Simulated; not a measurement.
# How long does r²SCAN take for C4H8BNSi?

C4H8BNSi (SMILES NC1=CBC([SiH3])=C1) has 15 atoms, and is taken here as neutral and with spin multiplicity 1. A run at the r²SCAN-D4/def2-SVP level (142 basis functions) finished in 1.8 s, on 2 threads of an Intel Xeon 6975P-C (Granite Rapids). Every run below took under ten seconds.

Neighbour distances include: Si–C 1.87 Å, C–N 1.35 Å, C–C 1.34 to 1.49 Å, B–C 1.52 to 1.62 Å. Single points, computed with an electronic-structure code. Each one ran with 2 threads of an Intel Xeon 6975P-C (Granite Rapids).

| Method | Basis | Energy (hartree) | HOMO–LUMO gap (eV) | Wall time | Notes |
| --- | --- | --- | --- | --- | --- |
| r²SCAN-D4 | def2-SVP (142 functions) | −525.85398 | 1.95 | 1.8 s | no search from other starts |
| HF | STO-3G (47 functions) | −517.93162 | – | 0.22 s |  |

No cost ratio is given, since the runs differ in settings.

The r²SCAN-D4/def2-SVP run was launched with `dft run input.yaml --threads 2 --pin off --max-ram 5220MiB --events-out events.jsonl --progress --plain --runs-dir runs`.

Each time is the wall time of a single run on a host shared with other jobs, which makes it rough. The times of the program are those of a development build of December 2026. Unless noted, its times include a search for a lower state from other starts. The results hold for the settings shown, and need not be converged.
